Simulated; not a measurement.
# NaHCl: results and run times by method

NaHCl has 3 atoms, and is taken here with a charge of +1 and with spin multiplicity 1. A run at the CCSD(T)/def2-TZVPD level (84 basis functions) needed 15 s, on 1 thread of an Intel Xeon Platinum 8259CL (Cascade Lake). Every run below took under a minute.

Neighbour distances: Na–Cl 3.33 Å, Cl–H 1.20 Å, Na–H 2.13 Å. Single point with forces, run with an electronic-structure code. Settings: def2-TZVPD (84 functions). CCSD(T) took 15 s on 1 thread of an Intel Xeon Platinum 8259CL (Cascade Lake). Result: energy −622.14202 hartree, correlation energy −0.39506 hartree.

Another geometry was used too. Neighbour distances: Na–Cl 2.91 Å, Cl–H 1.34 Å, Na–H 1.58 Å. Single point with forces, computed with an electronic-structure code. Settings: aug-cc-pVTZ (123 functions). HF took 0.79 s on 1 thread of an Intel Xeon 6975P-C (Granite Rapids). Result: energy −621.73361 hartree.

The CCSD(T)/def2-TZVPD run was launched with `dft run input.yaml --threads 1 --pin off --max-ram 2560MiB --backend cpu --events-out ev --progress --plain --runs-dir out`.

Each time is the wall time of a single run on a shared host, where other jobs can slow it. The program was a development build of December 2026, and later builds may differ in speed. Unless noted, its times include a search for a lower state from other starts. Results belong to these settings; their convergence is not shown here.
